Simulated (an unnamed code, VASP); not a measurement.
# Cs2TiCl6 at 2 levels of theory: results, times and hardware

The system is a crystal of composition Cs2TiCl6. A run at the r²SCAN level (9 atoms, 3×3×3 k mesh) took 4.0 min in VASP, with 1 MPI rank on an Intel Xeon Platinum 8375C (Ice Lake).

Starting cell: 9 atoms, space group Fm-3m, edges of 7.317 Å, angles of 60°, 30.78 Å³ per atom. Relaxation of cell and atoms, run with the unnamed code. Settings: plane waves to 420 eV with PAW; a 6×6×6 k mesh; no spin polarisation; PBE. Result: relaxed volume 32.87 Å³/atom, gap 2.27 eV.

Another cell: 9 atoms, space group Fm-3m, edges of 7.120 Å, angles of 60°, 28.36 Å³ per atom. Single point with forces, stress and fields on a grid, run with VASP 6.6.1. Settings: plane waves to 550 eV with PAW (Cl, Cs_sv, Ti_sv); a 3×3×3 k mesh; no spin polarisation. r²SCAN took 4.0 min with 1 MPI rank on an Intel Xeon Platinum 8375C (Ice Lake). Result: gap 2.68 eV, pressure 2.3 GPa, largest force 0.397 eV/Å.

The time of r²SCAN includes a first step with PBE, which took 76 s.

Each step of the r²SCAN run was launched with `mpirun -np 1 vasp_std > vasp.out`.

Times are wall-clock times, each measured once on a shared host, where other jobs can slow it. Gaps are read on the k mesh, which can miss the band edges. Results belong to these settings; their convergence is not shown here.
